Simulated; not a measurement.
# What HF and r²SCAN cost for SiNHOF

SiNHOF (SMILES O=[N+]=[SiH]F) has 5 atoms, and is taken here with a charge of +1 and with spin multiplicity 1. A run at the r²SCAN-D4/def2-SVP level (65 basis functions) finished in 3.9 s, on 1 thread of an AMD EPYC (Zen 3). Every run below took under ten seconds.

Neighbour distances: Si–F 1.56 Å, Si–N 1.78 Å, N–O 1.17 Å, Si–H 1.45 Å. Single points, computed with an electronic-structure code. Each run used 1 thread of an AMD EPYC (Zen 3).

| Method | Basis | Energy (hartree) | Wall time | Notes |
| --- | --- | --- | --- | --- |
| r²SCAN-D4 | def2-SVP (65 functions) | −519.08886 | 3.9 s | no search from other starts |
| HF | STO-3G (25 functions) | −511.47371 | 0.55 s |  |

No cost ratio is given, since the runs differ in settings.

The r²SCAN-D4/def2-SVP run was launched with `dft run input.yaml --threads 1 --pin off --max-ram 2610MiB --events-out events.jsonl --progress --plain --runs-dir runs`.

Each time is the wall time of a single run on a host shared with other jobs, which makes it rough. The times of the program are those of a development build of December 2026. Unless noted, its times include a search for a lower state from other starts. Results belong to these settings; their convergence is not shown here.
